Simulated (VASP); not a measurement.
# What revPBE and r²SCAN cost for Mg3InP

The system is a crystal of composition Mg3InP. A run at the r²SCAN level (5 atoms, 6×6×6 k mesh) finished in 4.4 min in VASP, with 1 MPI rank on an Intel Xeon Platinum 8481C (Sapphire Rapids).

Cell: 5 atoms, space group Pm-3m, edges of 4.983 Å, angles of 90°, 24.74 Å³ per atom. Single point with fields on a grid, computed with VASP 6.6.1. Settings: plane waves to 520 eV with PAW (In_d, Mg, P); a 5×5×5 k mesh; no spin polarisation. revPBE took 13 s with 1 MPI rank on an Intel Xeon 6975P-C (Granite Rapids). Result: no gap, pressure −0.1 GPa.

Another cell: 5 atoms, space group Pm-3m, edges of 4.304 Å, angles of 90°, 15.94 Å³ per atom. Single point with fields on a grid, computed with VASP 6.6.1. Settings: plane waves to 660 eV with PAW (In_d, Mg, P); a 6×6×6 k mesh; no spin polarisation. r²SCAN took 4.4 min with 1 MPI rank on an Intel Xeon Platinum 8481C (Sapphire Rapids). Result: no gap, pressure 58.1 GPa.

The time of r²SCAN includes a first step with PBE, which took 50 s. A busy host probably lengthened the run of r²SCAN.

Each step of the r²SCAN run was launched with `mpirun -np 1 vasp_std > vasp.out`.

Times are wall-clock times, each measured once on a shared host, where other jobs can slow it. Results belong to these settings; their convergence is not shown here.
